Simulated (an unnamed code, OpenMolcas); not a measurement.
# How long does M06-2X take for C5H6S?

C5H6S (SMILES Cc1ccsc1) has 12 atoms, and is taken here as neutral and with spin multiplicity 3, which need not be its ground state. A run at the M06-2X/ANO-S-VDZP level (118 basis functions) needed 2.0 min in OpenMolcas, on 1 thread of an Arm Neoverse V1.

Neighbour distances: C–S 1.72 Å, C–C 1.35 to 1.49 Å, C–H 1.07 to 1.09 Å. Single point, computed with OpenMolcas 26.06. Settings: ANO-S-VDZP (118 functions); unrestricted. M06-2X took 2.0 min on 1 thread of an Arm Neoverse V1. Result: energy −592.10600 hartree, dipole 1.77 D.

Neighbour distances: C–S 1.72 Å, C–C 1.35 to 1.49 Å, C–H 1.07 to 1.09 Å. Single point, computed with the unnamed code. Settings: def2-SVP (118 functions); unrestricted; no search from other starts; r²SCAN-D4. Result: energy −591.77567 hartree.

The M06-2X/ANO-S-VDZP run was launched with `pymolcas job.input > job.log`.

Times are wall-clock times, each measured once on a host shared with other jobs, which makes it rough. The results hold for the settings shown, and need not be converged.
